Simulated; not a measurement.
# What PBE and CCSD(T) cost for NbS2

NbS2 has 3 atoms, and is taken here with a charge of +1 and with spin multiplicity 5, which need not be its ground state. A run at the CCSD(T)/def2-TZVPP level (140 basis functions) took 27 s, on 4 threads of an Intel Xeon Platinum 8488C (Sapphire Rapids), building on an earlier run. Every run below took under a minute.

Neighbour distances: Nb–S 2.42 Å, S–S 1.96 Å. Single points, run with an electronic-structure code. Settings: unrestricted; core potential; started from an earlier run. Hardware for each run: 4 threads of an Intel Xeon Platinum 8488C (Sapphire Rapids).

| Method | Basis | Energy (hartree) | Correlation energy (hartree) | Wall time | Notes |
| --- | --- | --- | --- | --- | --- |
| PBE-D4 | def2-TZVP (114 functions) | −852.77340 | – | 2.4 s | no search from other starts |
| revPBE-D4 | def2-TZVP (114 functions) | −853.00604 | – | 2.8 s | no search from other starts |
| r²SCAN-D4 | def2-TZVP (114 functions) | −853.06457 | – | 13 s | no search from other starts |
| HF | def2-TZVP (114 functions) | −851.24639 | – | 5.0 s | no search from other starts |
| HSE06-D4 | def2-TZVP (114 functions) | −852.78825 | – | 3.9 s | no search from other starts |
| PBE0-D4 | def2-TZVP (114 functions) | −852.80325 | – | 9.5 s |  |
| ωB97X-V | def2-TZVP (114 functions) | −852.90800 | – | 23 s | no search from other starts |
| MP2 | def2-TZVP (114 functions) | −851.82616 | −0.57977 | 5.5 s | 10 frozen orbitals; no search from other starts |
| RPA@PBE | def2-TZVP (114 functions) | −852.14833 | −0.96648 | 2.7 s | 10 frozen orbitals; no search from other starts |
| CCSD(T) | def2-TZVPP (140 functions) | −851.96405 | −0.71476 | 27 s | 10 frozen orbitals; no search from other starts |

No ratio to PBE-D4/def2-TZVP is drawn for the higher levels, because of different settings or a start from an earlier run. The T1 diagnostic reaches 0.053, so coupled cluster is less dependable here than usual.

The CCSD(T)/def2-TZVPP run was launched with `dft run in.yaml --threads 4 --pin off --events-out ev --progress --plain --max-ram 3916MiB`.

Each time is the wall time of a single run on a host shared with other jobs, which makes it rough. The program was a development build of December 2026, and later builds may differ in speed. Unless noted, its times include a search for a lower state from other starts. Results belong to these settings; their convergence is not shown here.
